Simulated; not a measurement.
# CH4ClFO2Sn at 11 levels of theory: results, times and hardware

CH4ClFO2Sn (SMILES C[O][Sn]([OH])([F])[Cl]) has 10 atoms, and is taken here as neutral and with spin multiplicity 1. A run at the CCSD(T)/def2-TZVPP level (272 basis functions) needed 5.5 s, on one NVIDIA H100 GPU and 2 threads of an AMD EPYC 7R13 (Zen 3).

Neighbour distances include: Sn–Cl 2.30 Å, Sn–F 1.89 Å, Sn–O 1.92 to 1.93 Å, C–O 1.42 Å. Single points, computed with an electronic-structure code. Settings: core potential. Each run used one NVIDIA H100 GPU and 2 threads of an AMD EPYC 7R13 (Zen 3).

| Method | Basis | Energy (hartree) | Correlation energy (hartree) | HOMO–LUMO gap (eV) | Dipole (D) | Wall time | Notes |
| --- | --- | --- | --- | --- | --- | --- | --- |
| LDA | def2-TZVPP (272 functions) | −961.64397 | – | 3.54 | – | 2.9 s |  |
| BLYP-D4 | def2-TZVPP (272 functions) | −965.46268 | – | 3.70 | – | 2.9 s |  |
| B97M-V | def2-TZVPP (272 functions) | −965.35365 | – | 4.45 | – | 3.8 s |  |
| r²SCAN-D4 | def2-TZVPP (272 functions) | −965.46847 | – | 4.32 | 2.57 | 3.7 s | also forces |
| BHLYP-D4 | def2-TZVPP (272 functions) | −965.35274 | – | 8.91 | – | 1.8 s |  |
| HSE06-D4 | def2-TZVPP (272 functions) | −965.08384 | – | 5.56 | – | 2.2 s |  |
| PBE0-D4 | def2-TZVPP (272 functions) | −965.10632 | – | 6.34 | – | 3.2 s |  |
| B2PLYP | def2-TZVPP (272 functions) | −965.03031 | – | – | – | 2.3 s | 13 frozen orbitals |
| MP2 | def2-QZVPP (500 functions) | −964.20578 | −1.71774 | – | – | 3.2 s | 13 frozen orbitals |
| RPA@PBE | def2-TZVPP (272 functions) | −964.49859 | −2.13403 | – | – | 3.0 s | 13 frozen orbitals |
| CCSD(T) | def2-TZVPP (272 functions) | −963.93453 | −1.47756 | – | – | 5.5 s | 13 frozen orbitals |

No ratio to LDA/def2-TZVPP is drawn for the higher levels, because of different settings or a GPU on a shared host.

The CCSD(T)/def2-TZVPP run was launched with `dft run in.yaml --threads 2 --pin off --events-out ev --progress --plain --max-ram 20480MiB --backend cuda --devices 0, --max-vram 18GiB`.

Each time is the wall time of a single run on a host shared with other jobs, which makes it rough. Other jobs may have used the GPU too. The times of the program are those of a development build of December 2026. Unless noted, its times include a search for a lower state from other starts. Results belong to these settings; their convergence is not shown here.
